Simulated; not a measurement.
# H3SO2: results and run times by method

H3SO2 has 6 atoms, and is taken here with a charge of +1 and with spin multiplicity 1. A run at the CCSD(T)/def2-TZVPP level (146 basis functions) took 15 s, on 2 threads of an Arm Neoverse V2. Every run below took under a minute.

Neighbour distances: S–O 1.58 Å, O–O 1.44 Å, S–H 1.36 Å, O–H 0.98 Å. Single points, run with an electronic-structure code. Settings: def2-TZVPP (146 functions). Hardware for each run: 2 threads of an Arm Neoverse V2.
- PBE-D4: 1.1 s; energy −549.76981 hartree
- r²SCAN-D4: 2.2 s; energy −549.98577 hartree
- B3LYP-D4: 1.6 s; energy −550.10677 hartree
- PBE0-D4: 1.4 s; energy −549.78821 hartree, HOMO–LUMO gap 6.56 eV
- ωB97M-V: 4.6 s; energy −550.01462 hartree
- CCSD(T) (7 frozen orbitals): 15 s; energy −549.35704 hartree, correlation energy −0.70736 hartree

On like hardware and at like settings, r²SCAN-D4 took about 2.1 times as long as PBE-D4, ωB97M-V about 4.4 times and CCSD(T) about 14 times.

The CCSD(T) run was launched with `dft run in.yaml --threads 2 --pin off --events-out ev --progress --plain --max-ram 4352MiB`.

Times are wall-clock times, each measured once on a shared host, where other jobs can slow it. The times of the program are those of a development build of December 2026. Unless noted, its times include a search for a lower state from other starts. Results belong to these settings; their convergence is not shown here.
